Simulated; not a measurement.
# How long does B2PLYP take for CHBFNO?

CHBFNO (SMILES O=C=NBF) has 6 atoms, and is taken here as neutral and with spin multiplicity 3, which need not be its ground state. A run at the B2PLYP/def2-SVPD level (114 basis functions) took 28 s, on 2 threads of an AMD EPYC 7R13 (Zen 3).

Neighbour distances include: C–O 1.16 Å, B–F 1.32 Å, C–N 1.20 Å, B–N 1.42 Å. Single point with forces, run with an electronic-structure code. Settings: ANO-RCC-VTZP (164 functions); unrestricted; density fitting. B3LYP5 took 15 s on 2 threads of an AMD EPYC 7R13 (Zen 3). Result: energy −293.45910 hartree, dipole 1.48 D.

Another geometry was used too. Neighbour distances include: C–O 1.22 Å, B–F 1.38 Å, C–N 1.26 Å, B–N 1.49 Å. The geometry need not be a minimum. Single point with forces, computed with an electronic-structure code. Settings: def2-SVPD (114 functions); unrestricted. B2PLYP (5 frozen orbitals) took 28 s on 2 threads of an AMD EPYC 7R13 (Zen 3). Result: energy −292.80334 hartree.

The B2PLYP/def2-SVPD run was launched with `dft run in.yaml --threads 2 --pin off --events-out ev --progress --plain --max-ram 22528MiB --backend cpu`.

Times are wall-clock times, each measured once on a shared host, where other jobs can slow it. The times of the program are those of a development build of December 2026. Unless noted, its times include a search for a lower state from other starts. Results belong to these settings; their convergence is not shown here.
